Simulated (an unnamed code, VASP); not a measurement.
# What r²SCAN cost for K2SrH4

The system is a crystal of composition K2SrH4. A relaxation of cell and atoms at the r²SCAN+rVV10 level (7 atoms, 6×6×6 k mesh) took 2.7 h in VASP, with 1 MPI rank on an Intel Xeon (Emerald Rapids).

Starting cell: 7 atoms, space group I-4, edges of 7.622 Å, angles of 133.9°, 133.9° and 67.2°, 32.28 Å³ per atom. Relaxation of cell and atoms, computed with VASP 6.6.1. Settings: plane waves to 550 eV with PAW (H, K_sv, Sr_sv); a 6×6×6 k mesh; no spin polarisation. r²SCAN+rVV10 took 2.7 h with 1 MPI rank on an Intel Xeon (Emerald Rapids). Result: relaxed volume 32.75 Å³/atom, gap 3.48 eV.

The time of r²SCAN+rVV10 includes a first relaxation with PBE, which took 20 min.

Starting cell: 7 atoms, space group P1, edges of 7.458, 7.605 and 7.451 Å, angles of 133.4°, 132.4° and 68.8°, 31.81 Å³ per atom. Relaxation of cell and atoms, computed with the unnamed code. Settings: plane waves to 420 eV with PAW; a 4×4×4 k mesh; no spin polarisation; PBEsol. Result: relaxed volume 32.28 Å³/atom, gap 3.12 eV.

Each step of the r²SCAN+rVV10 run was launched with `mpirun -np 1 vasp_std > vasp.out`.

Each time is the wall time of a single run on a host shared with other jobs, which makes it rough. Gaps are read on the k mesh, which can miss the band edges. Results belong to these settings; their convergence is not shown here.
